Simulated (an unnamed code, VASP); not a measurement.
# What PBEsol and HSE06 cost for In2Al6N8

The system is an interface cell of composition In2Al6N8. A run at the HSE06 level (16 atoms, 3×4×1 k mesh) finished in the unnamed code, on one NVIDIA GB300 GPU and 8 threads of an Arm Neoverse V2.

Cell: 16 atoms, edges of 4.984, 3.114 and 11.503 Å, angles of 90°. Single points with forces, populations and analysis of states, run with the unnamed code. Settings: a 3×4×1 k mesh; no spin polarisation. Each run used one NVIDIA GB300 GPU and 8 threads of an Arm Neoverse V2.
- r²SCAN (plane waves to 500 eV with PAW): gap 2.09 eV, largest force 0.146 eV/Å
- HSE06 (plane waves to 420 eV with PAW): gap 2.88 eV, largest force 0.053 eV/Å

The cell is the same as above. Single points with forces and stress, run with VASP 6.6.1. Settings: no spin polarisation.
- PBEsol (plane waves to 520 eV with PAW (Al, In_d, N); 4×6×2 mesh; also fields on a grid): 3.8 min with 1 MPI rank on an AMD EPYC (Zen 5); gap 1.62 eV, largest force 0.034 eV/Å
- r²SCAN (plane waves to 580 eV with PAW (Al, In_d, N); 3×4×1 mesh): 4.5 min with 1 MPI rank on an AMD EPYC (Zen 5); gap 2.11 eV, largest force 0.222 eV/Å
- HSE06 (plane waves to 520 eV with PAW (Al, In_d, N); 3×4×1 mesh; PRECFOCK = Fast; also fields on a grid): 26 min with 1 MPI rank on an Intel Xeon; gap 2.87 eV, largest force 0.050 eV/Å

No ratio to PBEsol is drawn for r²SCAN or HSE06, since the runs differ in hardware or settings. The times of r²SCAN and HSE06 include a first step with PBE, which took 62 s and 57 s.

The HSE06 (unnamed code) run was launched with `dft run in.yaml --threads 8 --pin off --max-ram 118750MiB --runs-dir r --events-out ev --progress --plain --backend cuda --devices 0,`.

Times are wall-clock times, each measured once on a host shared with other jobs, which makes it rough. The unnamed code was a development build of December 2026. Gaps lie between the cell's highest filled and lowest empty level on the k mesh. Results belong to these settings; their convergence is not shown here.
